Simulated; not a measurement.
# CHAlGa at 11 levels of theory: results, times and hardware

CHAlGa has 4 atoms, and is taken here as neutral and with spin multiplicity 4, which need not be its ground state. A run at the CCSDT(Q)/cc-pVTZ level (121 basis functions) needed 2.1 min, on one NVIDIA H100 GPU and 2 threads of an AMD EPYC 7R13 (Zen 3). Every run below took under five minutes.

Neighbour distances: Ga–C 1.91 Å, Al–C 1.86 Å, C–H 1.10 Å. Single points, computed with an electronic-structure code. Settings: unrestricted.

| Method | Basis | Energy (hartree) | Correlation energy (hartree) | Wall time | Hardware | Notes |
| --- | --- | --- | --- | --- | --- | --- |
| PBE | cc-pVTZ (121 functions) | −2205.40083 | – | 19 s | 1 × NVIDIA H100 + 2 threads, AMD EPYC 7R13 (Zen 3) |  |
| r²SCAN | cc-pVTZ (121 functions) | −2205.81670 | – | 19 s | 1 × NVIDIA H100 + 2 threads, AMD EPYC 7R13 (Zen 3) |  |
| HF | cc-pVTZ (121 functions) | −2203.54621 | – | 38 s | 1 thread, AMD EPYC 7R13 (Zen 3) |  |
| B3LYP | cc-pVTZ (121 functions) | −2205.94872 | – | 11 s | 1 × NVIDIA H100 + 2 threads, AMD EPYC 7R13 (Zen 3) |  |
| HSE06 | cc-pVTZ (121 functions) | −2205.45290 | – | 7.0 s | 1 × NVIDIA H100 + 2 threads, AMD EPYC 7R13 (Zen 3) |  |
| PBE0 | cc-pVTZ (121 functions) | −2205.46085 | – | 10 s | 1 × NVIDIA H100 + 2 threads, AMD EPYC 7R13 (Zen 3) |  |
| B2PLYP | cc-pVTZ (121 functions) | −2205.30559 | – | 7.5 s | 1 × NVIDIA H100 + 2 threads, AMD EPYC 7R13 (Zen 3) | 20 frozen orbitals |
| MP2 | cc-pVDZ (64 functions) | −2203.63533 | −0.20512 | 1.1 s | 1 thread, AMD EPYC 7B13 (Zen 3) | 20 frozen orbitals; no search from other starts |
| RPA@PBE | cc-pVTZ (121 functions) | −2203.95577 | −0.47580 | 9.0 s | 1 × NVIDIA H100 + 2 threads, AMD EPYC 7R13 (Zen 3) | 20 frozen orbitals |
| CCSD(T) | cc-pVTZ (121 functions) | −2203.81165 | −0.26541 | 20 s | 1 × NVIDIA H100 + 2 threads, AMD EPYC 7R13 (Zen 3) | 20 frozen orbitals |
| CCSDT(Q) | cc-pVTZ (121 functions) | −2203.81857 | −0.27233 | 2.1 min | 1 × NVIDIA H100 + 2 threads, AMD EPYC 7R13 (Zen 3) | 20 frozen orbitals |

No ratio to PBE/cc-pVTZ is drawn for the higher levels, because of different hardware or settings or searches for a lower state. CCSDT(Q)/cc-pVTZ lies 6.92 millihartree below CCSD(T)/cc-pVTZ. The T1 diagnostic reaches 0.091, so coupled cluster is less dependable here than usual.

The CCSDT(Q)/cc-pVTZ run was launched with `dft run in.yaml --threads 2 --pin off --events-out ev --progress --plain --max-ram 24576MiB --backend cuda --devices 0, --max-vram 18GiB`.

Times are wall-clock times, each measured once on a shared host, where other jobs can slow it. Other jobs may have used the GPU too. The program was a development build of December 2026, and later builds may differ in speed. Unless noted, its times include a search for a lower state from other starts. The results hold for the settings shown, and need not be converged.
